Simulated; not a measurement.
# EuO2 at 2 levels of theory: results, times and hardware

The system is a crystal of composition EuO2. A run at the r²SCAN level (3 atoms, 10×10×10 k mesh) took 19 s, on 2 threads of an Arm Neoverse V1.

Cell: 3 atoms, space group Fm-3m, edges of 3.857 Å, angles of 60°, 13.53 Å³ per atom. Single points with forces, stress and populations, run with an electronic-structure code. Settings: a 10×10×10 k mesh; spin-polarised. Each run used 2 threads of an Arm Neoverse V1.
- PBE (plane waves to 420 eV with PAW): 7.3 s; no gap, pressure 0.0 GPa, net moment 5.00 μB
- r²SCAN (plane waves to 500 eV with PAW; also fields on a grid): 19 s; no gap, pressure −2.2 GPa, net moment 5.00 μB

No ratio is drawn from the two times, since the runs differ in settings.

The r²SCAN run was launched with `dft run input.yaml --threads 2 --pin off --max-ram 2662MiB --backend cpu --events-out ev --progress --plain --runs-dir out`.

Each time is the wall time of a single run on a host shared with other jobs, which makes it rough. The program was a development build of December 2026, and later builds may differ in speed. With spin, its times can include a search for a lower state. The results hold for the settings shown, and need not be converged.
